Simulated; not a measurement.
# How long does r²SCAN take for Hf4Al3?

The system is a crystal of composition Hf4Al3. A relaxation of cell and atoms at the r²SCAN level (7 atoms, 9×9×8 k mesh) took 4.0 min, on 1 thread of an Arm Neoverse V2.

Starting cell: 7 atoms, space group P6/mmm, edges of 5.327, 5.327 and 5.405 Å, angles of 90°, 90° and 120°, 18.98 Å³ per atom. Relaxations of cell and atoms, run with an electronic-structure code. Settings: no spin polarisation.
- PBE-D3(BJ) (plane waves to 420 eV with PAW; 12×12×8 mesh): 4.9 min on 1 thread of an Arm Neoverse V1; relaxed volume 18.68 Å³/atom, no gap
- r²SCAN (plane waves to 500 eV with PAW; 9×9×8 mesh): 4.0 min on 1 thread of an Arm Neoverse V2; relaxed volume 19.02 Å³/atom, no gap

No ratio is drawn from the two times, since the runs differ in hardware and settings.

The r²SCAN run was launched with `dft run input.yaml --threads 1 --pin off --max-ram 2560MiB --backend cpu --events-out ev --progress --plain --runs-dir out`.

Each time is the wall time of a single run on a host shared with other jobs, which makes it rough. The times of the program are those of a development build of December 2026. Results belong to these settings; their convergence is not shown here.
